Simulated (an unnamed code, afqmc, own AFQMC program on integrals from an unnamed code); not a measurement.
The cost of calculations on WO

WO has 2 atoms, and is taken here as neutral and with spin multiplicity 7, which need not be its ground state. A run at the CCSDT(Q)/def2-SVP level (46 basis functions) needed 46 s in the unnamed code, on 1 thread of an Arm Neoverse V2.

Neighbour distances: W–O 1.70 Å. Single points, run with the unnamed code. Settings: unrestricted; core potential.

Method    Basis                      Energy (hartree)  Correlation energy (hartree)  Wall time  Hardware                                           Notes
PBE       def2-SVP (46 functions)    −141.94632        –                             6.0 s      1 thread, Arm Neoverse V2
r²SCAN    def2-SVP (46 functions)    −141.99956        –                             7.0 s      1 thread, Arm Neoverse V2
HF        def2-SVP (46 functions)    −141.04665        –                             0.72 s     1 thread, Arm Neoverse V2
B3LYP     def2-SVP (46 functions)    −142.00420        –                             2.4 s      1 thread, Arm Neoverse V2
PBE0      def2-SVP (46 functions)    −141.90586        –                             2.3 s      1 thread, Arm Neoverse V2
ωB97M-V   def2-SVP (46 functions)    −141.87082        –                             19 s       1 thread, Arm Neoverse V2
B2PLYP    def2-SVP (46 functions)    −141.71273        –                             3.5 s      1 thread, Arm Neoverse V2                          5 frozen orbitals
MP2       def2-SVP (46 functions)    −141.38236        −0.33571                      1.7 s      1 thread, Arm Neoverse V2                          1 frozen orbital; also forces
RPA@PBE   def2-SVP (46 functions)    −141.40195        −0.38178                      10 s       1 thread, Arm Neoverse V2                          5 frozen orbitals
CCSD      def2-SVP (46 functions)    −141.27499        −0.22834                      9.0 s      1 thread, Arm Neoverse V2                          5 frozen orbitals
CCSD(T)   def2-SVP (46 functions)    −141.28062        −0.23397                      11 s       1 thread, Arm Neoverse V2                          5 frozen orbitals
CCSD(T)   def2-TZVPP (87 functions)  −141.47385        −0.30722                      43 s       1 thread, Arm Neoverse V2                          5 frozen orbitals
CCSD(T)   def2-TZVPP (87 functions)  −141.47385        −0.30722                      35 s       1 × NVIDIA H100 + 1 thread, AMD EPYC 7R13 (Zen 3)  5 frozen orbitals
CCSDT(Q)  def2-SVP (46 functions)    −141.28195        −0.23529                      46 s       1 thread, Arm Neoverse V2                          5 frozen orbitals

No ratio to PBE/def2-SVP is drawn for the higher levels, because of different hardware or settings or searches for a lower state. CCSDT(Q)/def2-SVP lies 1.33 millihartree below CCSD(T)/def2-SVP.

The geometry is the same as above. Single points, computed with afqmc (an in-house AFQMC program). Settings: unrestricted; 12 correlated electrons; integrals made beforehand.

Method      Basis                     Energy (hartree)  Hardware                                            Notes
AFQMC/CISD  def2-SVP (46 functions)   −141.28118        1 thread, Arm Neoverse V2                           phaseless, with the CISD trial state; statistical error 0.39 millihartree
AFQMC/CISD  def2-TZVP (71 functions)  −141.45490        1 × NVIDIA H100 + 2 threads, AMD EPYC 7R13 (Zen 3)  phaseless, with the CISD trial state; statistical error 0.17 millihartree

The CCSDT(Q)/def2-SVP run was launched with:
    dft run in.yaml --threads 1 --pin off --events-out ev --progress --plain --max-ram 1843MiB

Times are wall-clock times, each measured once on a host shared with other jobs, which makes it rough. Other jobs may have used the GPU too. The times of the unnamed code are those of a development build of December 2026. Unless noted, its times include a search for a lower state from other starts. Results belong to these settings; their convergence is not shown here.
